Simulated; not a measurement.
# The cost of calculations on AlSiNH6OF2

AlSiNH6OF2 has 12 atoms, and is taken here as neutral and with spin multiplicity 1. A geometry optimisation at the BHLYP-D4/def2-SVP level (122 basis functions) finished in 68 s, on 4 threads of an Intel Xeon Platinum 8259CL (Cascade Lake). Every run below took under five minutes.

Neighbour distances at the start include: Al–F 1.64 Å, Si–O 1.64 Å, Al–O 1.73 Å, Si–H 1.48 to 1.49 Å. No bond of normal length joins AlSiH3OF2 and NH3, which come within 2.22 Å. Geometry optimisation, computed with an electronic-structure code. Settings: def2-SVP (122 functions). BHLYP-D4 took 68 s on 4 threads of an Intel Xeon Platinum 8259CL (Cascade Lake). Result: energy −864.94229 hartree, dipole 6.07 D.

Neighbour distances at the start include: Al–F 1.70 Å, Si–O 1.69 Å, Al–O 1.72 Å, Si–H 1.51 Å. No bond of normal length joins AlSiH3OF2 and NH3, which come within 2.13 Å. Geometry optimisation, computed with an electronic-structure code. Settings: cc-pVDZ (122 functions). PBE-D4 took 20 s on 4 threads of an Arm Neoverse V1. Result: energy −864.84622 hartree, dipole 5.87 D.

The BHLYP-D4/def2-SVP run was launched with `dft run input.yaml --threads 4 --pin off --max-ram 5120MiB --backend cpu --events-out ev --progress --plain --runs-dir out`.

Times are wall-clock times, each measured once on a host shared with other jobs, which makes it rough. The times of the program are those of a development build of December 2026. Unless noted, its times include a search for a lower state from other starts. Results belong to these settings; their convergence is not shown here.
